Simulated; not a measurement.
# The cost of calculations on Sr2CaTe3

The system is a crystal of composition Sr2CaTe3. A run at the r²SCAN level (6 atoms, 8×8×8 k mesh) took 40 s, on 2 threads of an Arm Neoverse V2. Every run below took under a minute.

Cell: 6 atoms, space group I4/mmm, edges of 10.427 Å, angles of 154.1°, 154.1° and 37°, 36.02 Å³ per atom. Single points with forces, stress and bands on a path, computed with an electronic-structure code. Settings: an 8×8×8 k mesh; no spin polarisation. Each one ran with 2 threads of an Arm Neoverse V2.

| Method | Basis | Gap (eV) | Pressure (GPa) | Largest force (eV/Å) | Wall time |
| --- | --- | --- | --- | --- | --- |
| PBE | PAW, 420 eV | 1.70 | 0.2 | 0.006 | 18 s |
| r²SCAN | PAW, 500 eV | 2.10 | 0.0 | 0.001 | 40 s |

No ratio is drawn from the two times, since the runs differ in settings.

The r²SCAN run was launched with `dft run input.yaml --threads 2 --pin off --max-ram 3686MiB --backend cpu --events-out ev --progress --plain --runs-dir out`.

Times are wall-clock times, each measured once on a host shared with other jobs, which makes it rough. The times of the program are those of a development build of December 2026. Gaps are read on the k mesh, which can miss the band edges. The results hold for the settings shown, and need not be converged.
